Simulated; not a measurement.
# What r²SCAN and CCSD(T) cost for C4H4N2SSi

C4H4N2SSi (SMILES N#Cc1nc([SiH3])cs1) has 12 atoms, and is taken here as neutral and with spin multiplicity 1. A run at the CCSD(T)/def2-SVP level (140 basis functions) finished in 41 s, on 2 threads of an Intel Xeon Platinum 8488C (Sapphire Rapids).

Neighbour distances include: C–S 1.71 to 1.76 Å, Si–C 1.89 Å, C–N 1.17 to 1.37 Å, C–C 1.39 to 1.42 Å. Single points, computed with an electronic-structure code. Each run used 2 threads of an Intel Xeon Platinum 8488C (Sapphire Rapids).
- MP2 (def2-TZVPP, 326 functions; 16 frozen orbitals): 20 s; energy −950.54395 hartree, correlation energy −1.30201 hartree
- CCSD(T) (def2-SVP, 140 functions; 16 frozen orbitals): 41 s; energy −949.84992 hartree, correlation energy −1.15021 hartree

No cost ratio is given, since the runs differ in settings.

Another geometry was used too. Neighbour distances include: C–S 1.71 to 1.76 Å, Si–C 1.89 Å, C–N 1.15 to 1.35 Å, C–C 1.37 to 1.40 Å. Single point, run with an electronic-structure code. Settings: def2-SVP (140 functions); no search from other starts. r²SCAN-D4 took 3.6 s on 2 threads of an Intel Xeon Platinum 8488C (Sapphire Rapids). Result: energy −951.36988 hartree, HOMO–LUMO gap 4.06 eV.

The CCSD(T)/def2-SVP run was launched with `dft run input.yaml --threads 2 --pin off --max-ram 5220MiB --events-out events.jsonl --progress --plain --runs-dir runs`.

Each time is the wall time of a single run on a shared host, where other jobs can slow it. The program was a development build of December 2026, and later builds may differ in speed. Unless noted, its times include a search for a lower state from other starts. Results belong to these settings; their convergence is not shown here.
